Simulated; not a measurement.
# The cost of calculations on C3H9B

C3H9B (SMILES BC(C)C) has 13 atoms, and is taken here as neutral and with spin multiplicity 3, which need not be its ground state. A run at the CCSD(T)/cc-pVDZ level (101 basis functions) needed 3.0 min, on 1 thread of an Arm Neoverse V2. Every run below took under five minutes.

Neighbour distances: C–C 1.52 Å, B–C 1.55 Å, C–H 1.09 to 1.12 Å, B–H 1.20 Å. Single points, computed with an electronic-structure code. Settings: unrestricted. Hardware for each run: 1 thread of an Arm Neoverse V2.

| Method | Basis | Energy (hartree) | Correlation energy (hartree) | Wall time | Notes |
| --- | --- | --- | --- | --- | --- |
| PBE | cc-pVDZ (101 functions) | −144.15848 | – | 23 s |  |
| revPBE | cc-pVDZ (101 functions) | −144.33860 | – | 19 s |  |
| r²SCAN | cc-pVDZ (101 functions) | −144.28926 | – | 33 s |  |
| HF | cc-pVDZ (101 functions) | −143.32345 | – | 8.1 s |  |
| B3LYP | 6-31G* (78 functions) | −144.37892 | – | 23 s |  |
| MP2 | cc-pVDZ (101 functions) | −143.83565 | −0.51220 | 8.7 s | 4 frozen orbitals |
| CCSD(T) | cc-pVDZ (101 functions) | −143.91926 | −0.59581 | 3.0 min | 4 frozen orbitals |

No ratio to PBE/cc-pVDZ is drawn for the higher levels, because of different settings or searches for a lower state. MP2/cc-pVDZ gives 86 % of the correlation energy of CCSD(T)/cc-pVDZ.

The CCSD(T)/cc-pVDZ run was launched with `dft run job.yaml --threads 1 --pin off --max-ram 2610MiB --events-out events.jsonl --progress --plain --runs-dir runs`.

Times are wall-clock times, each measured once on a shared host, where other jobs can slow it. The program was a development build of December 2026, and later builds may differ in speed. Unless noted, its times include a search for a lower state from other starts. The results hold for the settings shown, and need not be converged.
